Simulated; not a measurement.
The cost of calculations on CH7NO2Si

CH7NO2Si has 12 atoms, and is taken here as neutral and with spin multiplicity 1. A run at the CCSD(T)/def2-TZVPP level (264 basis functions) finished in 2.0 min, on 8 threads of an Arm Neoverse V1. Every run below took under five minutes.

Neighbour distances include: Si–O 1.64 to 1.65 Å, Si–N 1.88 Å, Si–C 1.77 Å, O–H 0.96 Å. The geometry comes from a search for a transition state. Single points, run with an electronic-structure code. Each run used 8 threads of an Arm Neoverse V1.

Method     Basis                       Energy (hartree)  Correlation energy (hartree)  HOMO–LUMO gap (eV)  Wall time  Notes
BLYP-D4    def2-TZVPP (264 functions)  −537.13314        –                             –                   1.4 s
PBE-D4     def2-TZVPP (264 functions)  −536.76396        –                             –                   1.4 s
B97M-V     def2-TZVPP (264 functions)  −537.05689        –                             –                   4.8 s
r²SCAN-D4  def2-TZVPP (264 functions)  −537.03779        –                             –                   2.7 s
HF         STO-3G (36 functions)       −528.40000        –                             –                   0.10 s
B3LYP-D4   def2-TZVPP (264 functions)  −537.22484        –                             –                   1.7 s
PBE0-D4    def2-TZVPP (264 functions)  −536.79820        –                             5.57                1.8 s
ωB97M-V    def2-TZVPP (264 functions)  −537.07643        –                             –                   4.9 s
B2PLYP     def2-TZVPP (264 functions)  −536.88792        –                             –                   3.3 s      9 frozen orbitals
MP2        def2-QZVPP (508 functions)  −536.32441        −1.09316                      –                   14 s       9 frozen orbitals
RPA@PBE    def2-TZVPP (264 functions)  −536.75106        −1.60054                      –                   3.8 s      9 frozen orbitals
CCSD(T)    def2-TZVPP (264 functions)  −536.29224        −1.08247                      –                   2.0 min    9 frozen orbitals

With matching settings and hardware, B2PLYP/def2-TZVPP took about 2.4 times as long as PBE-D4/def2-TZVPP, RPA@PBE/def2-TZVPP about 2.7 times and CCSD(T)/def2-TZVPP about 86 times. No ratio to PBE-D4/def2-TZVPP is drawn for MP2/def2-QZVPP, since the runs differ in settings.

The CCSD(T)/def2-TZVPP run was launched with:
    dft run in.yaml --threads 8 --pin off --events-out ev --progress --plain --max-ram 19148MiB

Each time is the wall time of a single run on a shared host, where other jobs can slow it. The times of the program are those of a development build of December 2026. Unless noted, its times include a search for a lower state from other starts. The results hold for the settings shown, and need not be converged.
